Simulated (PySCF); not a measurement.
# What ωB97X-D and PBE0 cost for C8H16SSi

C8H16SSi (SMILES [SiH3]SC12CCCC1CCC2) has 26 atoms, and is taken here as neutral and with spin multiplicity 1. An NMR calculation at the PBE0/pcSseg-1 level (264 basis functions) took 4.1 min in PySCF, on 1 thread of an AMD EPYC. Every run below took under five minutes.

Neighbour distances include: Si–S 2.14 Å, C–S 1.85 Å, C–C 1.52 to 1.57 Å, Si–H 1.49 to 1.50 Å. NMR calculations, computed with PySCF 2.14.0 (with in-house routines). Settings: pcSseg-1 (264 functions); density fitting. Each run used 1 thread of an AMD EPYC.
- PBE0 (also field gradients and fields on a grid): 4.1 min; mean C shielding 142.0 ppm, mean H shielding 29.08 ppm, HOMO–LUMO gap 7.16 eV
- ωB97X-D: 4.0 min; mean C shielding 142.6 ppm, mean H shielding 29.25 ppm, HOMO–LUMO gap 10.77 eV

No ratio is drawn from the two times, since the runs differ in settings.

Each time is the wall time of a single run on a shared host, where other jobs can slow it. The results hold for the settings shown, and need not be converged.
